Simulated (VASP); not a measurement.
# What PBE and HSE06 cost for PoS

The system is a crystal of composition PoS. A run at the HSE06 level (4 atoms, 6×6×4 k mesh) took 72 min in VASP, with 4 MPI ranks on an Intel Xeon Platinum 8375C (Ice Lake).

Cell: 4 atoms, space group P6_3/mmc, edges of 3.832, 3.832 and 8.039 Å, angles of 90°, 90° and 120°, 25.55 Å³ per atom. Single points with forces and stress, computed with VASP 6.6.1. Settings: no spin polarisation.

| Method | Basis | k mesh | Gap (eV) | Pressure (GPa) | Wall time | Hardware | Notes |
| --- | --- | --- | --- | --- | --- | --- | --- |
| PBE | PAW (Po_d, S), 500 eV | 10×10×4 | none | −0.7 | 70 s | 1 MPI rank, AMD EPYC 9R14 (Zen 4) |  |
| HSE06 | PAW (Po_d, S), 400 eV | 6×6×4 | none | −3.7 | 72 min | 4 MPI ranks, Intel Xeon Platinum 8375C (Ice Lake) | also fields on a grid |

No ratio is drawn from the two times, since the runs differ in hardware and settings. The time of HSE06 includes a first step with PBE, which took 14 s.

Each step of the HSE06 run was launched with `mpirun -np 4 vasp_std > vasp.out`.

Each time is the wall time of a single run on a host shared with other jobs, which makes it rough. The results hold for the settings shown, and need not be converged.
